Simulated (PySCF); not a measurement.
# TbI4: results and run times by method

TbI4 has 5 atoms, and is taken here with a charge of −1 and with spin multiplicity 1. A run at the CAM-B3LYP level (137 basis functions) took 12 s in PySCF, on 4 threads of an Arm Neoverse V2, building on an earlier run. Every run below took under a minute.

Neighbour distances: Tb–I 2.91 Å. Single points with forces, computed with PySCF 2.14.0. Settings: Tb lcecp-1-SVP with ECP54, I def2-SVP with ECP28 (137 functions); density fitting; 8 f electrons in the core, outside the multiplicity; started from an earlier run. Each run used 4 threads of an Arm Neoverse V2.
- CAM-B3LYP: 12 s; energy −1227.70419 hartree, HOMO–LUMO gap 8.37 eV
- TPSSh: 9.1 s; energy −1227.36079 hartree, HOMO–LUMO gap 5.20 eV

No ratio is drawn from the two times, because of a start from an earlier run.

The CAM-B3LYP run was launched with `OMP_NUM_THREADS=4 python run.py`.

Times are wall-clock times, each measured once on a shared host, where other jobs can slow it. The results hold for the settings shown, and need not be converged.
